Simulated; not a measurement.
C4H8BP: results and run times by method

C4H8BP (SMILES CC#CB(C)P) has 14 atoms, and is taken here as neutral and with spin multiplicity 3, which need not be its ground state. A run at the PBE0/def2-SVPD level (188 basis functions) took 20 s, on 2 threads of an Intel Xeon at 2.7 GHz. Every run below took under a minute.

Neighbour distances include: B–P 1.92 Å, C–C 1.22 to 1.46 Å, B–C 1.52 to 1.58 Å, P–H 1.42 Å. Single point, computed with an electronic-structure code. Settings: def2-SVPD (188 functions); unrestricted. PBE0 took 20 s on 2 threads of an Intel Xeon at 2.7 GHz. Result: energy −522.68835 hartree.

Another geometry was used too. Neighbour distances include: B–P 1.90 Å, C–C 1.21 to 1.44 Å, B–C 1.50 to 1.58 Å, P–H 1.38 Å. Single point, computed with an electronic-structure code. Settings: def2-SVP (128 functions); unrestricted; no search from other starts. r²SCAN-D4 took 6.9 s on 2 threads of an Intel Xeon at 2.7 GHz. Result: energy −522.89738 hartree.

The PBE0/def2-SVPD run was launched with:
    dft run input.yaml --threads 2 --pin off --max-ram 4350MiB --events-out events.jsonl --progress --plain --runs-dir runs

Times are wall-clock times, each measured once on a host shared with other jobs, which makes it rough. The times of the program are those of a development build of December 2026. Unless noted, its times include a search for a lower state from other starts. The results hold for the settings shown, and need not be converged.
